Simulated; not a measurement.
Ag2Cu at 6 levels of theory: results, times and hardware

Ag2Cu has 3 atoms, and is taken here as neutral and with spin multiplicity 2. A run at the CCSD(T)/def2-TZVP level (125 basis functions) took 31 s, on 4 threads of an Intel Xeon at 2.6 GHz, building on an earlier run. Every run below took under a minute.

Neighbour distances: Ag–Ag 2.64 Å, Ag–Cu 2.46 Å. Single points, computed with an electronic-structure code. Settings: def2-TZVP (125 functions); unrestricted; no search from other starts; core potential; started from an earlier run. Hardware for each run: 4 threads of an Intel Xeon at 2.6 GHz.

Method      Energy (hartree)  Correlation energy (hartree)  Dipole (D)  Wall time  Notes
PBE-D4      −1934.31594       –                             0.40        1.7 s      also forces
r²SCAN-D4   −1934.60372       –                             –           3.0 s
B3LYP-D4    −1934.69016       –                             –           2.5 s
PBE0-D4     −1934.26548       –                             –           2.9 s
r²SCAN0-D4  −1934.46660       –                             –           4.2 s
CCSD(T)     −1932.48212       −1.30715                      –           31 s       9 frozen orbitals

No ratio to PBE-D4 is drawn for the higher levels, since the runs differ in settings.

The CCSD(T) run was launched with:
    dft run in.yaml --threads 4 --pin off --events-out ev --progress --plain --max-ram 3916MiB

Times are wall-clock times, each measured once on a shared host, where other jobs can slow it. The times of the program are those of a development build of December 2026. The results hold for the settings shown, and need not be converged.
